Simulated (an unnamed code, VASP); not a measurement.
# RbO3I: results and run times by method

The system is a crystal of composition RbO3I. A relaxation of cell and atoms at the r²SCAN+rVV10 level (10 atoms, 6×6×4 k mesh) took 2.5 h in VASP, with 1 MPI rank on an Intel Xeon.

Starting cell: 10 atoms, space group P6_3/mmc, edges of 6.324, 6.324 and 5.762 Å, angles of 90°, 90° and 120°, 19.96 Å³ per atom. Relaxation of cell and atoms, run with VASP 6.6.1. Settings: plane waves to 660 eV with PAW (I, O, Rb_sv); a 6×6×4 k mesh; no spin polarisation. r²SCAN+rVV10 took 2.5 h with 1 MPI rank on an Intel Xeon. Result: relaxed volume 19.21 Å³/atom, gap 1.85 eV.

The time of r²SCAN+rVV10 includes a first relaxation with PBE, which took 22 min.

Starting cell: 10 atoms, space group P6_3/mmc, edges of 6.314, 6.314 and 5.395 Å, angles of 90°, 90° and 120°, 18.63 Å³ per atom. Relaxation of cell and atoms, run with the unnamed code. Settings: plane waves to 420 eV with PAW; a 3×3×4 k mesh; no spin polarisation; PBEsol on 1 thread of an Arm Neoverse V1. Result: relaxed volume 19.90 Å³/atom, gap 1.81 eV.

Each step of the r²SCAN+rVV10 run was launched with `mpirun -np 1 vasp_std > vasp.out`.

Times are wall-clock times, each measured once on a shared host, where other jobs can slow it. The unnamed code was a development build of December 2026. Gaps are read on the k mesh, which can miss the band edges. Results belong to these settings; their convergence is not shown here.
